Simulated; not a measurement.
# Timings for AlN2H5F: HF and r²SCAN

AlN2H5F (SMILES [NH3+][NH][AlH][F]) has 9 atoms, and is taken here with a charge of +1 and with spin multiplicity 1. A run at the r²SCAN-D4/def2-SVP level (85 basis functions) finished in 1.2 s, on 2 threads of an Arm Neoverse V2. Every run below took under ten seconds.

Neighbour distances include: Al–F 1.64 Å, Al–N 1.85 Å, N–N 1.44 Å, Al–H 1.49 Å. Single points, computed with an electronic-structure code. Each run used 2 threads of an Arm Neoverse V2.

| Method | Basis | Energy (hartree) | Wall time | Notes |
| --- | --- | --- | --- | --- |
| r²SCAN-D4 | def2-SVP (85 functions) | −454.22164 | 1.2 s | no search from other starts |
| HF | STO-3G (29 functions) | −447.33128 | 0.10 s |  |

No cost ratio is given, since the runs differ in settings.

The r²SCAN-D4/def2-SVP run was launched with `dft run input.yaml --threads 2 --pin off --max-ram 4350MiB --events-out events.jsonl --progress --plain --runs-dir runs`.

Each time is the wall time of a single run on a shared host, where other jobs can slow it. The times of the program are those of a development build of December 2026. Unless noted, its times include a search for a lower state from other starts. The results hold for the settings shown, and need not be converged.
